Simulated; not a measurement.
The cost of calculations on C2H5BO2

C2H5BO2 (SMILES CBOC=O) has 10 atoms, and is taken here as neutral and with spin multiplicity 1. A run at the CCSD(T)/def2-TZVPP level (225 basis functions) needed 94 s, on 2 threads of an Intel Xeon Platinum 8488C (Sapphire Rapids).

Neighbour distances include: C–O 1.19 to 1.35 Å, B–O 1.38 Å, B–C 1.55 Å, C–H 1.09 to 1.10 Å. Single points, computed with an electronic-structure code. Each run used 2 threads of an Intel Xeon Platinum 8488C (Sapphire Rapids).

Method     Basis                       Energy (hartree)  Correlation energy (hartree)  HOMO–LUMO gap (eV)  Dipole (D)  Wall time  Notes
LDA        def2-TZVPP (225 functions)  −252.57309        –                             4.59                –           1.1 s
revPBE-D4  def2-TZVPP (225 functions)  −254.60889        –                             4.75                –           1.7 s
B97M-V     def2-TZVPP (225 functions)  −254.63654        –                             5.57                –           7.0 s
r²SCAN-D4  def2-TZVPP (225 functions)  −254.53098        –                             5.36                2.06        3.6 s      also forces
HSE06-D4   def2-TZVPP (225 functions)  −254.36559        –                             6.69                –           2.6 s
PBE0-D4    def2-TZVPP (225 functions)  −254.37907        –                             7.49                –           2.3 s
ωB97X-V    def2-TZVPP (225 functions)  −254.58896        –                             12.31               –           6.0 s
PBE-QIDH   def2-TZVPP (225 functions)  −254.33678        –                             –                   –           4.8 s      5 frozen orbitals
MP2        def2-QZVPP (435 functions)  −254.18271        −0.95399                      –                   –           20 s       5 frozen orbitals
RPA@PBE    def2-TZVPP (225 functions)  −254.58388        −1.42436                      –                   –           4.6 s      5 frozen orbitals
CCSD(T)    def2-TZVPP (225 functions)  −254.17036        −0.95348                      –                   –           94 s       5 frozen orbitals

On like hardware and at like settings, PBE-QIDH/def2-TZVPP took about 4.6 times as long as LDA/def2-TZVPP, RPA@PBE/def2-TZVPP about 4.3 times and CCSD(T)/def2-TZVPP about 89 times. No ratio to LDA/def2-TZVPP is drawn for r²SCAN-D4/def2-TZVPP or MP2/def2-QZVPP, since the runs differ in settings.

The CCSD(T)/def2-TZVPP run was launched with:
    dft run in.yaml --threads 2 --pin off --events-out ev --progress --plain --max-ram 4352MiB

Times are wall-clock times, each measured once on a host shared with other jobs, which makes it rough. The program was a development build of December 2026, and later builds may differ in speed. Unless noted, its times include a search for a lower state from other starts. The results hold for the settings shown, and need not be converged.
